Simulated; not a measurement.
# C2H9AlSi: results and run times by method

C2H9AlSi has 13 atoms, and is taken here with a charge of −1 and with spin multiplicity 2. A run at the PBE0/def2-TZVPD level (241 basis functions) needed 20 s, on 2 threads of an Intel Xeon at 2.5 GHz (Skylake/Cascade Lake). Every run below took under a minute.

Neighbour distances include: Si–C 1.88 Å, Al–C 1.95 to 1.96 Å, Si–H 1.50 Å, Al–H 1.59 Å. Single point, run with an electronic-structure code. Settings: def2-TZVPD (241 functions); unrestricted; no search from other starts. PBE0 took 20 s on 2 threads of an Intel Xeon at 2.5 GHz (Skylake/Cascade Lake). Result: energy −613.24381 hartree.

Another geometry was used too. Neighbour distances include: Si–C 1.86 Å, Al–C 1.95 Å, Si–H 1.49 Å, Al–H 1.59 Å. Single point with forces, computed with an electronic-structure code. Settings: pcseg-2 (254 functions); unrestricted. wPBEh took 7.5 s on 4 threads of an Arm Neoverse V1. Result: energy −613.29184 hartree.

The PBE0/def2-TZVPD run was launched with `dft run input.yaml --threads 2 --pin off --max-ram 4350MiB --events-out events.jsonl --progress --plain --runs-dir runs`.

Each time is the wall time of a single run on a host shared with other jobs, which makes it rough. The program was a development build of December 2026, and later builds may differ in speed. Unless noted, its times include a search for a lower state from other starts. The results hold for the settings shown, and need not be converged.
